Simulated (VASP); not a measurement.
# What PBE and r²SCAN cost for ErNi2Si2

The system is a crystal of composition ErNi2Si2. A run at the r²SCAN+U level (5 atoms, 6×6×6 k mesh) needed 29 min in VASP, with 1 MPI rank on an Intel Xeon Platinum 8488C (Sapphire Rapids).

Cell: 5 atoms, space group I4/mmm, edges of 3.959, 3.959 and 5.512 Å, angles of 69°, 69° and 90°, 14.89 Å³ per atom. Single point with forces, stress and populations, computed with VASP 6.6.1. Settings: plane waves to 600 eV with PAW (Er, Ni, Si); a 5×5×5 k mesh; spin-polarised. PBE took 7.0 min with 1 MPI rank on an AMD EPYC 7R43 (Zen 3). Result: no gap, pressure 1.2 GPa, largest force 0.154 eV/Å, net moment 2.63 μB.

A busy host probably lengthened the run of PBE.

Another cell: 5 atoms, space group I4/mmm, edges of 5.534 Å, angles of 138.2°, 138.2° and 60.6°, 14.90 Å³ per atom. Single point with forces, stress and populations, run with VASP 6.6.1. Settings: plane waves to 520 eV with PAW (Er, Ni, Si); a 6×6×6 k mesh; no spin polarisation. r²SCAN+U (U = 4.66 eV on Er, 2.41 eV on Ni) took 29 min with 1 MPI rank on an Intel Xeon Platinum 8488C (Sapphire Rapids). Result: no gap, pressure −1.3 GPa, largest force 0.835 eV/Å.

The forces show that the atoms are well away from equilibrium. The time of r²SCAN+U includes a first step with PBE, which took 12 min.

Each step of the r²SCAN+U run was launched with `mpirun -np 1 vasp_std > vasp.out`.

Times are wall-clock times, each measured once on a shared host, where other jobs can slow it. Some runs may not have reached the lowest state. The results hold for the settings shown, and need not be converged.
